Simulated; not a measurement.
# Li5Si: results and run times by method

Li5Si has 6 atoms, and is taken here with a charge of −1 and with spin multiplicity 3, which need not be its ground state. A run at the PBE0-D4/def2-TZVPD level (128 basis functions) took 2.5 s, on 4 threads of an Intel Xeon 6975P-C (Granite Rapids).

Neighbour distances: Li–Si 2.40 to 2.48 Å. Single points, computed with an electronic-structure code. Settings: def2-TZVPD (128 functions); unrestricted; no search from other starts. Each one ran with 4 threads of an Intel Xeon 6975P-C (Granite Rapids).
- PBE-D4 (started from an earlier run): 1.4 s; energy −326.87164 hartree
- r²SCAN-D4 (started from an earlier run): 4.5 s; energy −327.07311 hartree
- PBE0-D4: 2.5 s; energy −326.91116 hartree

No ratio to PBE-D4 is drawn for r²SCAN-D4 or PBE0-D4, because of different settings or a start from an earlier run. The highest filled level lies above zero in at least one run, where the extra charge is then held only by the finite basis.

The PBE0-D4 run was launched with `dft run in.yaml --threads 4 --pin off --events-out ev --progress --plain --max-ram 3916MiB`.

Times are wall-clock times, each measured once on a shared host, where other jobs can slow it. The program was a development build of December 2026, and later builds may differ in speed. Results belong to these settings; their convergence is not shown here.
